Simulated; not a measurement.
# What PBE and CCSD(T) cost for C3H11NSi

C3H11NSi has 16 atoms, and is taken here with a charge of +1 and with spin multiplicity 2. A run at the CCSD(T)/def2-TZVPP level (320 basis functions) finished in 21 s, on one NVIDIA H100 GPU and 2 threads of an AMD EPYC 7R13 (Zen 3). Every run below took under a minute.

Neighbour distances include: Si–N 1.72 Å, Si–C 1.87 Å, C–N 1.44 Å, Si–H 1.49 to 1.50 Å. Single points, computed with an electronic-structure code. Settings: unrestricted. Each one ran with one NVIDIA H100 GPU and 2 threads of an AMD EPYC 7R13 (Zen 3).

| Method | Basis | Energy (hartree) | Correlation energy (hartree) | Wall time | Notes |
| --- | --- | --- | --- | --- | --- |
| PBE-D4 | def2-TZVPP (320 functions) | −464.59312 | – | 3.6 s |  |
| r²SCAN-D4 | def2-TZVPP (320 functions) | −464.84840 | – | 4.1 s |  |
| B3LYP-D4 | def2-TZVPP (320 functions) | −465.02627 | – | 4.4 s |  |
| PBE0-D4 | def2-TZVPP (320 functions) | −464.64771 | – | 3.1 s |  |
| ωB97M-V | def2-TZVPP (320 functions) | −464.84600 | – | 6.5 s |  |
| B2PLYP | def2-TZVPP (320 functions) | −464.68791 | – | 4.4 s | 9 frozen orbitals |
| MP2 | def2-QZVPP (628 functions) | −464.11660 | −0.87548 | 6.0 s | 9 frozen orbitals |
| CCSD(T) | def2-TZVPP (320 functions) | −464.15006 | −0.92686 | 21 s | 9 frozen orbitals |

No ratio to PBE-D4/def2-TZVPP is drawn for the higher levels, because of different settings or searches for a lower state.

The CCSD(T)/def2-TZVPP run was launched with `dft run in.yaml --threads 2 --pin off --events-out ev --progress --plain --max-ram 20480MiB --backend cuda --devices 0, --max-vram 18GiB`.

Each time is the wall time of a single run on a host shared with other jobs, which makes it rough. Other jobs may have used the GPU too. The times of the program are those of a development build of December 2026. Unless noted, its times include a search for a lower state from other starts. The results hold for the settings shown, and need not be converged.
